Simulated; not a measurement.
# C4H5BO: results and run times by method

C4H5BO has 11 atoms, and is taken here as neutral and with spin multiplicity 1. A run at the CCSD(T)/def2-SVP level (109 basis functions) finished in 9.9 s, on 2 threads of an Intel Xeon Platinum 8259CL (Cascade Lake). Every run below took under a minute.

Neighbour distances include: C–O 1.20 Å, C–C 1.25 to 1.49 Å, B–C 1.74 to 1.79 Å, C–H 1.08 to 1.12 Å. Single points, run with an electronic-structure code. Each run used 2 threads of an Intel Xeon Platinum 8259CL (Cascade Lake).

| Method | Basis | Energy (hartree) | Correlation energy (hartree) | Wall time | Notes |
| --- | --- | --- | --- | --- | --- |
| MP2 | def2-TZVPP (256 functions) | −254.87873 | −0.97366 | 10 s | 6 frozen orbitals |
| CCSD(T) | def2-SVP (109 functions) | −254.48670 | −0.87066 | 9.9 s | 6 frozen orbitals |

No ratio is drawn from the two times, since the runs differ in settings.

The CCSD(T)/def2-SVP run was launched with `dft run input.yaml --threads 2 --pin off --max-ram 5220MiB --events-out events.jsonl --progress --plain --runs-dir runs`.

Each time is the wall time of a single run on a shared host, where other jobs can slow it. The program was a development build of December 2026, and later builds may differ in speed. Unless noted, its times include a search for a lower state from other starts. The results hold for the settings shown, and need not be converged.
